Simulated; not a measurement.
# How long does r²SCAN take for C2H4FO?

C2H4FO (SMILES C=C([OH2+])F) has 8 atoms, and is taken here with a charge of +1 and with spin multiplicity 1. A run at the r²SCAN-D4/def2-SVP level (76 basis functions) finished in 1.5 s, on 1 thread of an Arm Neoverse V2. Every run below took under ten seconds.

Neighbour distances include: C–F 1.32 Å, C–O 1.46 Å, C–C 1.30 Å, O–H 0.99 Å. Single points, run with an electronic-structure code. Each one ran with 1 thread of an Arm Neoverse V2.
- r²SCAN-D4 (def2-SVP, 76 functions; no search from other starts): 1.5 s; energy −253.00117 hartree
- HF (STO-3G, 24 functions): 0.10 s; energy −248.74017 hartree

No cost ratio is given, since the runs differ in settings.

The r²SCAN-D4/def2-SVP run was launched with `dft run input.yaml --threads 1 --pin off --max-ram 2610MiB --events-out events.jsonl --progress --plain --runs-dir runs`.

Times are wall-clock times, each measured once on a host shared with other jobs, which makes it rough. The program was a development build of December 2026, and later builds may differ in speed. Unless noted, its times include a search for a lower state from other starts. Results belong to these settings; their convergence is not shown here.
